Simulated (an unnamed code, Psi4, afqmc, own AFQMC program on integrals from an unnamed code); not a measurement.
# The cost of calculations on O2

O2 has 2 atoms, and is taken here as neutral and with spin multiplicity 3, which need not be its ground state. A run at the CCSDT(Q)/aug-cc-pVTZ level (92 basis functions) took 19 s in the unnamed code, on one NVIDIA H100 GPU and 2 threads of an AMD EPYC 7R13 (Zen 3).

Neighbour distances: O–O 1.20 Å. Single points, run with the unnamed code. Settings: aug-cc-pVTZ (92 functions); unrestricted.

| Method | Energy (hartree) | Correlation energy (hartree) | Wall time | Hardware | Notes |
| --- | --- | --- | --- | --- | --- |
| PBE | −150.24337 | – | 1.4 s | 1 × NVIDIA H100 + 2 threads, AMD EPYC 7R13 (Zen 3) |  |
| r²SCAN | −150.31942 | – | 2.4 s | 1 × NVIDIA H100 + 2 threads, AMD EPYC 7R13 (Zen 3) |  |
| HF | −149.67917 | – | 0.86 s | 1 thread, AMD EPYC 7R13 (Zen 3) |  |
| B3LYP | −150.38459 | – | 2.9 s | 1 × NVIDIA H100 + 2 threads, AMD EPYC 7R13 (Zen 3) |  |
| PBE0 | −150.23009 | – | 3.2 s | 1 × NVIDIA H100 + 2 threads, AMD EPYC 7R13 (Zen 3) |  |
| ωB97M-V | −150.34518 | – | 3.0 s | 1 × NVIDIA H100 + 2 threads, AMD EPYC 7R13 (Zen 3) |  |
| B2PLYP | −150.29672 | – | 3.5 s | 1 × NVIDIA H100 + 2 threads, AMD EPYC 7R13 (Zen 3) | 2 frozen orbitals |
| RPA@PBE | −150.33456 | −0.68117 | 2.7 s | 1 × NVIDIA H100 + 2 threads, AMD EPYC 7R13 (Zen 3) | 2 frozen orbitals |
| CCSD(T) | −150.14083 | −0.46165 | 2.2 s | 1 × NVIDIA H100 + 2 threads, AMD EPYC 7R13 (Zen 3) | 2 frozen orbitals |
| CCSDT(Q) | −150.14272 | −0.46354 | 19 s | 1 × NVIDIA H100 + 2 threads, AMD EPYC 7R13 (Zen 3) | 2 frozen orbitals |

No ratio to PBE is drawn for the higher levels, because of searches for a lower state. CCSDT(Q) lies 1.89 millihartree below CCSD(T). A busy host probably lengthened the runs of B3LYP, PBE0 and B2PLYP.

Neighbour distances at the start: O–O 1.19 Å. Geometry optimisations, run with the unnamed code. Settings: unrestricted.

| Method | Basis | Energy (hartree) | Correlation energy (hartree) | Wall time | Hardware | Notes |
| --- | --- | --- | --- | --- | --- | --- |
| PBE-D4 | def2-TZVPP (62 functions) | −150.24917 | – | 4.0 s | 1 thread, Arm Neoverse V1 |  |
| r²SCAN-D4 | def2-TZVPP (62 functions) | −150.32420 | – | 8.7 s | 1 thread, Arm Neoverse V1 |  |
| B3LYP-D4 | def2-TZVPP (62 functions) | −150.39021 | – | 4.8 s | 1 thread, Arm Neoverse V1 |  |
| B2PLYP | def2-TZVPP (62 functions) | −150.29881 | – | 13 s | 1 thread, Arm Neoverse V1 | 2 frozen orbitals |
| MP2 | def2-TZVPP (62 functions) | −150.11526 | −0.43507 | 2.5 s | 1 thread, Intel Xeon 6975P-C (Granite Rapids) | 2 frozen orbitals |
| CCSD(T) | cc-pV(T+d)Z | −150.12904 | −0.45472 | 21 s | 2 threads, Intel Xeon 6975P-C (Granite Rapids) | 2 frozen orbitals |

No ratio to PBE-D4/def2-TZVPP is drawn for the higher levels, because of different hardware or settings or possibly different numbers of steps.

Neighbour distances: O–O 1.19 Å. Single points, computed with Psi4 1.11. Settings: aug-cc-pVTZ (92 functions); unrestricted. Each one ran with 1 thread of an Intel Xeon at 2.5 GHz (Skylake/Cascade Lake).

| Method | Energy (hartree) | Correlation energy (hartree) | Notes |
| --- | --- | --- | --- |
| PBE | −150.24282 | – | also forces |
| r²SCAN | −150.31916 | – | also forces |
| HF | −149.68035 | – | also forces |
| B3LYP | −150.38437 | – | also forces |
| DSD-PBEP86 | −150.17181 | – | 2 frozen orbitals; density fitting for correlation |
| MP2 | −150.11969 | −0.43934 | 2 frozen orbitals |
| MP3 | −150.11500 | −0.43465 | 2 frozen orbitals |
| CCSD(T) | −150.14043 | −0.46008 | 2 frozen orbitals |

MP2 gives 95 % of the correlation energy of CCSD(T).

Neighbour distances: O–O 1.19 Å. Single point, run with afqmc (an in-house AFQMC program). Settings: 6-31G (18 functions); unrestricted; 12 correlated electrons; integrals made beforehand. AFQMC/HF (phaseless, with the HF trial state; statistical error 2.18 millihartree) result: energy −149.77821 hartree.

The CCSDT(Q)/aug-cc-pVTZ run was launched with `dft run in.yaml --threads 2 --pin off --events-out ev --progress --plain --max-ram 24576MiB --backend cuda --devices 0, --max-vram 18GiB`.

Each time is the wall time of a single run on a host shared with other jobs, which makes it rough. Other jobs may have used the GPU too. The unnamed code was a development build of December 2026, and later builds may differ in speed. Unless noted, its times include a search for a lower state from other starts. Results belong to these settings; their convergence is not shown here.
